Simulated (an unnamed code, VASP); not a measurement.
The cost of calculations on DyTeF

The system is a crystal of composition DyTeF. A run at the r²SCAN level (3 atoms, 12×12×12 k mesh) took 9.2 min in VASP, with 1 MPI rank on an AMD EPYC 7R13 (Zen 3).

Starting cell: 3 atoms, space group P-6m2, edges of 4.532, 4.532 and 4.296 Å, angles of 90°, 90° and 120°, 25.47 Å³ per atom. Relaxation of cell and atoms, run with the unnamed code. Settings: plane waves to 630 eV with PAW (another set); a 6×6×4 k mesh; no spin polarisation; PBE. Result: relaxed volume 21.30 Å³/atom, gap 0.77 eV.

Another cell: 3 atoms, space group P-6m2, edges of 4.660, 4.660 and 3.561 Å, angles of 90°, 90° and 120°, 22.32 Å³ per atom. Single point with forces and stress, run with VASP 6.6.1. Settings: plane waves to 660 eV with PAW (Dy_3, F, Te); a 12×12×12 k mesh; no spin polarisation. r²SCAN took 9.2 min with 1 MPI rank on an AMD EPYC 7R13 (Zen 3). Result: gap 0.09 eV, pressure −0.9 GPa.

The time of r²SCAN includes a first step with PBE, which took 1.9 min.

Each step of the r²SCAN run was launched with:
    mpirun -np 1 vasp_std > vasp.out

Times are wall-clock times, each measured once on a host shared with other jobs, which makes it rough. Gaps are read on the k mesh, which can miss the band edges. Results belong to these settings; their convergence is not shown here.
